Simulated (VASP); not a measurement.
How long does PBE0 take for WAuF?

The system is a crystal of composition WAuF. A run at the PBE0 level (6 atoms, 3×3×2 k mesh) took 51 min in VASP, with 1 MPI rank on an Intel Xeon.

Cell: 6 atoms, space group P6_3mc, edges of 4.011, 4.011 and 6.379 Å, angles of 90°, 90° and 60°, 14.81 Å³ per atom. Single points with forces and stress, computed with VASP 6.6.1. Settings: no spin polarisation.

Method  Basis                      k mesh  Gap (eV)  Pressure (GPa)  Largest force (eV/Å)  Wall time  Hardware
PBE     PAW (Au, F, W_sv), 600 eV  7×7×4   none      30.6            2.756                 3.3 min    1 MPI rank, AMD EPYC (Zen 5)
PBE0    PAW (Au, F, W_sv), 520 eV  3×3×2   none      24.2            3.831                 51 min     1 MPI rank, Intel Xeon

No cost ratio is given, since the runs differ in hardware and settings. The forces show that the atoms are well away from equilibrium. The time of PBE0 includes a first step with PBE, which took 33 s.

Each step of the PBE0 run was launched with:
    mpirun -np 1 vasp_std > vasp.out

Each time is the wall time of a single run on a shared host, where other jobs can slow it. The 3×3×2 mesh is coarse, and a denser one would cost more. Results belong to these settings; their convergence is not shown here.
